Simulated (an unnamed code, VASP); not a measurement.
# CaTlCl3: PBEsol and r²SCAN

The system is a crystal of composition CaTlCl3. A relaxation of cell and atoms at the r²SCAN+rVV10 level (10 atoms, 6×6×2 k mesh) took 4.2 min in the unnamed code, on 4 threads of an AMD EPYC (Zen 3).

Starting cell: 10 atoms, space group Cmcm, edges of 7.668, 7.668 and 9.791 Å, angles of 90°, 90° and 151.4°, 27.54 Å³ per atom. Relaxation of cell and atoms, run with the unnamed code. Further output: fields on a grid. Settings: plane waves to 500 eV with PAW; a 6×6×2 k mesh; no spin polarisation. r²SCAN+rVV10 took 4.2 min on 4 threads of an AMD EPYC (Zen 3). Result: relaxed volume 27.67 Å³/atom, gap 3.47 eV.

The cell is the same as at the start above. Single point with forces and stress, computed with VASP 6.6.1. Settings: plane waves to 500 eV with PAW (Ca_sv, Cl, Tl_d); a 6×6×2 k mesh; no spin polarisation; PBEsol. Result: gap 3.19 eV, pressure 0.0 GPa, largest force 0.022 eV/Å.

The r²SCAN+rVV10 run was launched with `dft run input.yaml --threads 4 --pin off --max-ram 4608MiB --backend cpu --events-out ev --progress --plain --runs-dir out`.

Each time is the wall time of a single run on a shared host, where other jobs can slow it. The times of the unnamed code are those of a development build of December 2026. Gaps are read on the k mesh, which can miss the band edges. Results belong to these settings; their convergence is not shown here.
